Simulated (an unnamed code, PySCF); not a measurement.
# What PBE and CCSD(T) cost for Si4H9

Si4H9 has 13 atoms, and is taken here as neutral and with spin multiplicity 2. A run at the CCSD(T)/def2-TZVP level (182 basis functions) finished in 64 s in the unnamed code, on 8 threads of an Arm Neoverse V2.

Neighbour distances: Si–Si 2.33 Å, Si–H 1.50 Å. Single points, computed with the unnamed code. Settings: unrestricted. Hardware for each run: 8 threads of an Arm Neoverse V2.

| Method | Basis | Energy (hartree) | Dipole (D) | Wall time | Notes |
| --- | --- | --- | --- | --- | --- |
| LDA | def2-TZVPP | −1158.63914 | 0.04 | 1.8 s | also forces |
| PBE-D4 | def2-TZVPP | −1162.76453 | 0.02 | 2.8 s | also forces |
| B97M-V | def2-TZVPP | −1163.07693 | 0.18 | 11 s | also forces |
| r²SCAN-D4 | def2-TZVPP | −1163.26357 | 0.03 | 6.2 s | also forces |
| B3LYP-D4 | def2-TZVPP | −1163.48180 | 0.08 | 4.9 s | also forces |
| PBE0-D4 | def2-TZVPP | −1162.88647 | 0.04 | 4.9 s | also forces |
| ωB97M-V | def2-TZVPP | −1163.24531 | 0.12 | 12 s | also forces |
| B2PLYP | def2-TZVPP | −1162.86795 | – | 5.7 s |  |
| MP2 | def2-TZVPP | −1161.46157 | – | 3.4 s |  |
| CCSD(T) | def2-TZVP (182 functions) | −1161.53823 | – | 64 s |  |

No ratio to PBE-D4/def2-TZVPP is drawn for the higher levels, because of different settings or searches for a lower state.

Another geometry was used too. Neighbour distances: Si–Si 2.32 Å, Si–H 1.49 Å. Single points, computed with PySCF 2.14.0. Settings: unrestricted; density fitting. Hardware for each run: 2 threads of an Intel Xeon Platinum 8488C (Sapphire Rapids).

| Method | Basis | Energy (hartree) | Correlation energy (hartree) | Dipole (D) | Notes |
| --- | --- | --- | --- | --- | --- |
| PBE-D4 | def2-TZVPP (294 functions) | −1162.76440 | – | 0.01 |  |
| r²SCAN-D4 | def2-TZVPP (294 functions) | −1163.26392 | – | 0.03 |  |
| ωB97M-V | def2-TZVPP (294 functions) | −1163.24612 | – | 0.11 |  |
| B2PLYP | def2-TZVPP (294 functions) | −1162.86843 | – | – | 20 frozen orbitals |
| MP2 | def2-TZVPP (294 functions) | −1161.46184 | −0.48781 | – | 20 frozen orbitals |
| CCSD(T) | def2-SVP (117 functions) | −1161.05358 | −0.48813 | – | 20 frozen orbitals |

The CCSD(T)/def2-TZVP run was launched with `dft run input.yaml --threads 8 --pin off --max-ram 18432MiB --backend cpu --events-out ev --progress --plain --runs-dir out`.

Times are wall-clock times, each measured once on a host shared with other jobs, which makes it rough. The times of the unnamed code are those of a development build of December 2026. Unless noted, its times include a search for a lower state from other starts. The results hold for the settings shown, and need not be converged.
